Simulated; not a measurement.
# C4H5BrN2S at 2 levels of theory: results, times and hardware

C4H5BrN2S (SMILES SCc1cn[nH]c1Br) has 13 atoms, and is taken here as neutral and with spin multiplicity 1. A run at the r²SCAN-D4/def2-SVP level (159 basis functions) took 2.6 s, on 4 threads of an Arm Neoverse V1. Every run below took under ten seconds.

Neighbour distances include: C–Br 1.87 Å, C–S 1.85 Å, N–N 1.33 Å, C–N 1.32 to 1.35 Å. Single points, run with an electronic-structure code. Each one ran with 4 threads of an Arm Neoverse V1.
- r²SCAN-D4 (def2-SVP, 159 functions; no search from other starts): 2.6 s; energy −3236.44949 hartree
- HF (STO-3G, 62 functions): 0.32 s; energy −3197.81936 hartree

No cost ratio is given, since the runs differ in settings.

The r²SCAN-D4/def2-SVP run was launched with `dft run input.yaml --threads 4 --pin off --max-ram 7830MiB --events-out events.jsonl --progress --plain --runs-dir runs`.

Each time is the wall time of a single run on a host shared with other jobs, which makes it rough. The times of the program are those of a development build of December 2026. Unless noted, its times include a search for a lower state from other starts. The results hold for the settings shown, and need not be converged.
